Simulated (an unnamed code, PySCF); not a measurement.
# CHO2 at 14 levels of theory: results, times and hardware

CHO2 has 4 atoms, and is taken here with a charge of −1 and with spin multiplicity 1. A run at the CCSD(T)/def2-TZVPPD level (134 basis functions) took 9.5 s in the unnamed code, on 2 threads of an Arm Neoverse V1.

Neighbour distances: C–O 1.22 to 1.42 Å, O–H 0.98 Å. Single points, run with the unnamed code. Each one ran with 2 threads of an Arm Neoverse V1.

| Method | Basis | Energy (hartree) | Correlation energy (hartree) | HOMO–LUMO gap (eV) | Wall time | Notes |
| --- | --- | --- | --- | --- | --- | --- |
| BLYP-D4 | def2-TZVPPD (134 functions) | −189.21632 | – | – | 0.90 s |  |
| PBE-D4 | def2-TZVPPD (134 functions) | −189.03885 | – | – | 1.3 s |  |
| B97M-V | def2-TZVPPD (134 functions) | −189.18586 | – | – | 3.0 s |  |
| r²SCAN-D4 | def2-TZVPPD (134 functions) | −189.13515 | – | – | 1.9 s |  |
| HF | STO-3G (16 functions) | −185.42233 | – | – | 0.05 s |  |
| HSE06-D4 | def2-TZVPPD (134 functions) | −189.01565 | – | – | 1.0 s |  |
| PBE0-D4 | def2-TZVPPD (134 functions) | −189.02431 | – | 4.10 | 1.0 s |  |
| ωB97M-V | def2-TZVPPD (134 functions) | −189.18131 | – | – | 3.6 s |  |
| B2PLYP | def2-TZVPPD (134 functions) | −189.10744 | – | – | 1.8 s | 3 frozen orbitals |
| MP2 | def2-QZVPPD (228 functions) | −188.91874 | −0.68971 | – | 3.7 s | 3 frozen orbitals |
| CCSD(T) | def2-TZVPPD (134 functions) | −188.89559 | −0.67412 | – | 9.5 s | 3 frozen orbitals |

At the same numerical settings on the same kind of machine, ωB97M-V/def2-TZVPPD took about 2.7 times as long as PBE-D4/def2-TZVPPD, B2PLYP/def2-TZVPPD about 1.4 times and CCSD(T)/def2-TZVPPD about 7.2 times. No ratio to PBE-D4/def2-TZVPPD is drawn for MP2/def2-QZVPPD, since the runs differ in settings. The highest filled level lies above zero in at least one run, where the extra charge is then held only by the finite basis.

Another geometry was used too. Neighbour distances: C–O 1.23 to 1.41 Å, O–H 0.98 Å. Single points, run with PySCF 2.14.0 (with in-house routines). Settings: ma-def2-TZVP (111 functions).

| Method | Energy (hartree) | Correlation energy (hartree) | HOMO–LUMO gap (eV) | Hardware | Notes |
| --- | --- | --- | --- | --- | --- |
| PBE-D3(BJ) | −189.03703 | – | 2.39 | 1 thread, Arm Neoverse V2 | density fitting |
| r²SCAN-D3(BJ) | −189.13341 | – | 2.88 | 1 thread, Arm Neoverse V2 | density fitting |
| HF | −188.21964 | – | 7.94 | 1 thread, AMD EPYC 7R43 (Zen 3) | density fitting |
| B3LYP-D3(BJ) | −189.23714 | – | 3.58 | 1 thread, AMD EPYC 7R43 (Zen 3) | density fitting |
| MP2 | −188.85569 | −0.63594 | – | 1 thread, AMD EPYC 7R43 (Zen 3) | 3 frozen orbitals |
| CCSD(T) | −188.88624 | −0.66648 | – | 1 thread, AMD EPYC 7R43 (Zen 3) | 3 frozen orbitals |

No ratio to PBE-D3(BJ) is drawn for the higher levels, since the runs differ in hardware or settings. The highest filled level lies above zero in at least one run, where the extra charge is then held only by the finite basis. MP2 gives 95 % of the correlation energy of CCSD(T).

Neighbour distances at the start: C–O 1.22 to 1.51 Å, O–H 0.97 Å. Geometry optimisations, computed with the unnamed code. Settings: def2-TZVPD (126 functions).

| Method | Energy (hartree) | Correlation energy (hartree) | Wall time | Hardware |
| --- | --- | --- | --- | --- |
| PBE0-D4 | −189.02026 | – | 8.5 s | 2 threads, Arm Neoverse V1 |
| MP2 | −188.85927 | −0.64374 | 16 s | 1 thread, Intel Xeon 6975P-C (Granite Rapids) |

No cost ratio is given, since the runs differ in hardware and settings.

The CCSD(T)/def2-TZVPPD run was launched with `dft run in.yaml --threads 2 --pin off --events-out ev --progress --plain --max-ram 5222MiB`.

Times are wall-clock times, each measured once on a shared host, where other jobs can slow it. The times of the unnamed code are those of a development build of December 2026. Unless noted, its times include a search for a lower state from other starts. Results belong to these settings; their convergence is not shown here.
